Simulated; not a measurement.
Timings for C5H6F2S: r²SCAN, CCSD(T) and more

C5H6F2S (SMILES FC(F)C1=CSCC1) has 14 atoms, and is taken here as neutral and with spin multiplicity 1. A run at the CCSD(T)/def2-SVP level (146 basis functions) took 39 s, on 4 threads of an Arm Neoverse V2. Every run below took under a minute.

Neighbour distances: C–S 1.75 to 1.85 Å, C–F 1.37 Å, C–C 1.35 to 1.53 Å, C–H 1.09 to 1.11 Å. Single points, computed with an electronic-structure code. Hardware for each run: 4 threads of an Arm Neoverse V2.

Method   Basis                       Energy (hartree)  Correlation energy (hartree)  Wall time  Notes
MP2      def2-TZVPP (343 functions)  −790.87649        −1.48324                      11 s       12 frozen orbitals
CCSD(T)  def2-SVP (146 functions)    −790.05253        −1.26261                      39 s       12 frozen orbitals

No ratio is drawn from the two times, since the runs differ in settings.

Another geometry was used too. Neighbour distances: C–S 1.73 to 1.84 Å, C–F 1.35 to 1.37 Å, C–C 1.33 to 1.53 Å, C–H 1.07 to 1.10 Å. Single point, run with an electronic-structure code. Settings: def2-SVP (146 functions); no search from other starts. r²SCAN-D4 took 2.3 s on 4 threads of an Arm Neoverse V2. Result: energy −791.35662 hartree.

The CCSD(T)/def2-SVP run was launched with:
    dft run input.yaml --threads 4 --pin off --max-ram 7830MiB --events-out events.jsonl --progress --plain --runs-dir runs

Times are wall-clock times, each measured once on a host shared with other jobs, which makes it rough. The times of the program are those of a development build of December 2026. Unless noted, its times include a search for a lower state from other starts. Results belong to these settings; their convergence is not shown here.
